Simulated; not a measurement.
# How long does r²SCAN take for MgTi2N3?

The system is a crystal of composition MgTi2N3. A run at the r²SCAN level (6 atoms, 12×12×4 k mesh) finished in 11 s, on 1 thread of an AMD EPYC 7R43 (Zen 3). Every run below took under five minutes.

Cell: 6 atoms, space group P-3m1, edges of 3.010, 3.010 and 7.490 Å, angles of 90°, 90° and 120°, 9.79 Å³ per atom. Single points with forces and stress, run with an electronic-structure code. Settings: a 12×12×4 k mesh; no spin polarisation. Each run used 1 thread of an AMD EPYC 7R43 (Zen 3).

| Method | Basis | Gap (eV) | Pressure (GPa) | Largest force (eV/Å) | Wall time | Notes |
| --- | --- | --- | --- | --- | --- | --- |
| PBE | PAW, 420 eV | none | 0.0 | 0.004 | 95 s | also bands on a path, DOS, Bader charges, populations and fields on a grid |
| r²SCAN | PAW, 500 eV | none | −3.4 | 0.121 | 11 s |  |

No ratio is drawn from the two times, since the runs differ in settings.

The r²SCAN run was launched with `dft run input.yaml --threads 1 --pin off --max-ram 2560MiB --backend cpu --events-out ev --progress --plain --runs-dir out`.

Each time is the wall time of a single run on a shared host, where other jobs can slow it. The program was a development build of December 2026, and later builds may differ in speed. Results belong to these settings; their convergence is not shown here.
